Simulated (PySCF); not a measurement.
# C8H6F2 at 3 levels of theory: results, times and hardware

C8H6F2 (SMILES FC=Cc1ccc(F)cc1) has 16 atoms, and is taken here as neutral and with spin multiplicity 1. An NMR calculation at the PBE0/pcSseg-1 level (200 basis functions) finished in 33 s in PySCF, on 1 thread of an Arm Neoverse V1.

Neighbour distances: C–F 1.34 to 1.35 Å, C–C 1.33 to 1.45 Å, C–H 1.08 Å. NMR calculations with field gradients, computed with PySCF 2.14.0 (with in-house routines). Settings: density fitting. Each run used 1 thread of an Arm Neoverse V1.

| Method | Basis | Mean C shielding (ppm) | Mean H shielding (ppm) | HOMO–LUMO gap (eV) | Wall time | Notes |
| --- | --- | --- | --- | --- | --- | --- |
| KT3 | pcSseg-1 (200 functions) | 59.3 | 24.76 | 3.65 | 47 s | also a triplet excitation |
| PBE | 6-31G (102 functions) | 72.6 | 25.95 | 3.69 | 30 s | also a triplet excitation |
| PBE0 | pcSseg-1 (200 functions) | 49.6 | 24.10 | 5.46 | 33 s | continuum solvent, acetone |

No ratio to PBE/6-31G is drawn for PBE0/pcSseg-1, since the runs differ in settings.

Times are wall-clock times, each measured once on a shared host, where other jobs can slow it. Results belong to these settings; their convergence is not shown here.
